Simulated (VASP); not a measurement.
# What PBE and r²SCAN cost for CsNa2H4O2Cl3

The system is a periodic cell of composition CsNa2H4O2Cl3. A run at the r²SCAN level (24 atoms, 4×3×3 k mesh) took 3.3 min in VASP, on one NVIDIA H100 GPU and 1 MPI rank on an AMD EPYC 7R13 (Zen 3).

Cell: 24 atoms, space group P1, edges of 5.892, 9.091 and 9.316 Å, angles of 72°, 71.7° and 71.2°, 18.17 Å³ per atom. Single points with forces, stress and field gradients, computed with VASP 6.6.1. Settings: plane waves to 520 eV with PAW (Cl, Cs_sv, H, Na_pv, O); a 4×3×3 k mesh; no spin polarisation.

| Method | Gap (eV) | Pressure (GPa) | Largest force (eV/Å) | Wall time | Hardware |
| --- | --- | --- | --- | --- | --- |
| PBE | 4.77 | 0.0 | 0.193 | 13 min | 1 MPI rank, Intel Xeon 6975P-C (Granite Rapids) |
| r²SCAN | 5.43 | −1.5 | 0.612 | 3.3 min | 1 × NVIDIA H100 + 1 MPI rank, AMD EPYC 7R13 (Zen 3) |

No cost ratio is given, since the runs differ in hardware and settings. From PBE to r²SCAN the gap goes from 4.77 to 5.43 eV. The time of r²SCAN includes a first step with PBE, which took 64 s. A busy host probably lengthened the run of r²SCAN.

Each step of the r²SCAN run was launched with `mpirun -np 1 vasp_std > vasp.out`.

Times are wall-clock times, each measured once on a shared host, where other jobs can slow it. Other jobs may have used the GPU too. Gaps are read on the k mesh, which can miss the band edges. The results hold for the settings shown, and need not be converged.
